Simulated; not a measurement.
# What PBEsol and HSE06 cost for ScAl3N4

The system is a periodic cell of composition ScAl3N4. A run at the HSE06 level (96 atoms, 1×1×1 shifted k mesh) needed 27 s, on one NVIDIA GB300 GPU and 8 threads of an Arm Neoverse V2.

Cell: 96 atoms, space group P1, edges of 9.717, 11.143 and 9.980 Å, angles of 90°, 11.26 Å³ per atom. Single point with forces, populations and analysis of states, run with an electronic-structure code. Settings: plane waves to 420 eV with PAW; a 1×1×1 shifted k mesh; no spin polarisation; symmetry off. HSE06 took 27 s on one NVIDIA GB300 GPU and 8 threads of an Arm Neoverse V2. Result: gap 5.19 eV, largest force 0.168 eV/Å.

Starting cell: 96 atoms, space group P1, edges of 9.775, 11.287 and 9.702 Å, angles of 90°, 11.15 Å³ per atom. Relaxation of the atoms and part of the cell, run with an electronic-structure code. Further output: populations. Settings: plane waves to 420 eV with PAW; a 1×1×1 shifted k mesh; no spin polarisation; symmetry off. PBEsol took 11 s on one NVIDIA GB300 GPU and 8 threads of an Arm Neoverse V2. Result: relaxed volume 11.26 Å³/atom, gap 3.75 eV.

The HSE06 run was launched with `dft run in.yaml --threads 8 --pin off --max-ram 118750MiB --runs-dir r --events-out ev --progress --plain --backend cuda --devices 0,`.

Times are wall-clock times, each measured once on a host shared with other jobs, which makes it rough. Other jobs may have used the GPU too. The times of the program are those of a development build of December 2026. Gaps are read on the k mesh, which can miss the band edges. The results hold for the settings shown, and need not be converged.
